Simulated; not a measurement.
Si24AsO47 at 2 levels of theory: results, times and hardware

The system is a supercell of composition Si24AsO47. A relaxation of the atoms at the HSE06 level (72 atoms, 1×1×1 shifted k mesh) needed 44 s, on one NVIDIA GB200 GPU and 8 threads of an Arm Neoverse V2. Every run below took under a minute.

Starting cell: 72 atoms, edges of 9.902, 9.902 and 10.886 Å, angles of 90°, 90° and 120°, 12.84 Å³ per atom. Relaxation of the atoms, run with an electronic-structure code. Further output: populations and analysis of states. Settings: plane waves to 420 eV with PAW; a 1×1×1 shifted k mesh; spin-polarised; symmetry off. HSE06 took 44 s on one NVIDIA GB200 GPU and 8 threads of an Arm Neoverse V2. Result: gap 2.57 eV, net moment 1.00 μB.

Starting cell: 72 atoms, edges of 9.902, 9.902 and 10.886 Å, angles of 90°, 90° and 120°, 12.84 Å³ per atom. Its atoms' positions may differ from those above. Relaxation of the atoms, computed with an electronic-structure code. Further output: populations. Settings: plane waves to 420 eV with PAW; a 1×1×1 shifted k mesh; spin-polarised; symmetry off. PBEsol took 7.8 s on one NVIDIA GB200 GPU and 8 threads of an Arm Neoverse V2. Result: gap 1.10 eV, net moment 1.00 μB.

The HSE06 run was launched with:
    dft run in.yaml --threads 8 --pin off --max-ram 118750MiB --runs-dir r --events-out ev --progress --plain --backend cuda --devices 0, --max-vram 170GiB

Each time is the wall time of a single run on a shared host, where other jobs can slow it. Other jobs may have used the GPU too. The program was a development build of December 2026, and later builds may differ in speed. With spin, its times can include a search for a lower state. Gaps lie between the cell's highest filled and lowest empty level on the k mesh. The 1×1×1 mesh is coarse, and a denser one would cost more. Results belong to these settings; their convergence is not shown here.
